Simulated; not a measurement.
# SiTe4 at 4 levels of theory: results, times and hardware

SiTe4 has 5 atoms, and is taken here with a charge of +1 and with spin multiplicity 2. A run at the CCSD(T)/def2-SVP level (122 basis functions) needed 2.8 min, on 4 threads of an Arm Neoverse V1, building on an earlier run. Every run below took under five minutes.

Neighbour distances: Te–Te 2.68 to 2.82 Å, Si–Te 2.48 Å. Single points, computed with an electronic-structure code. Settings: unrestricted; no search from other starts; core potential. Each run used 4 threads of an Arm Neoverse V1.
- PBE-D4 (def2-TZVP, 237 functions; started from an earlier run): 8.5 s; energy −1361.31814 hartree
- r²SCAN-D4 (def2-TZVP, 237 functions; started from an earlier run): 23 s; energy −1361.85184 hartree
- PBE0-D4 (def2-TZVP, 237 functions): 29 s; energy −1361.38871 hartree
- CCSD(T) (def2-SVP, 122 functions; 21 frozen orbitals; started from an earlier run): 2.8 min; energy −1357.23892 hartree, correlation energy −0.60280 hartree

No ratio to PBE-D4/def2-TZVP is drawn for r²SCAN-D4/def2-TZVP, PBE0-D4/def2-TZVP or CCSD(T)/def2-SVP, because of different settings or a start from an earlier run.

The CCSD(T)/def2-SVP run was launched with `dft run in.yaml --threads 4 --pin off --events-out ev --progress --plain --max-ram 4787MiB`.

Times are wall-clock times, each measured once on a shared host, where other jobs can slow it. The times of the program are those of a development build of December 2026. Results belong to these settings; their convergence is not shown here.
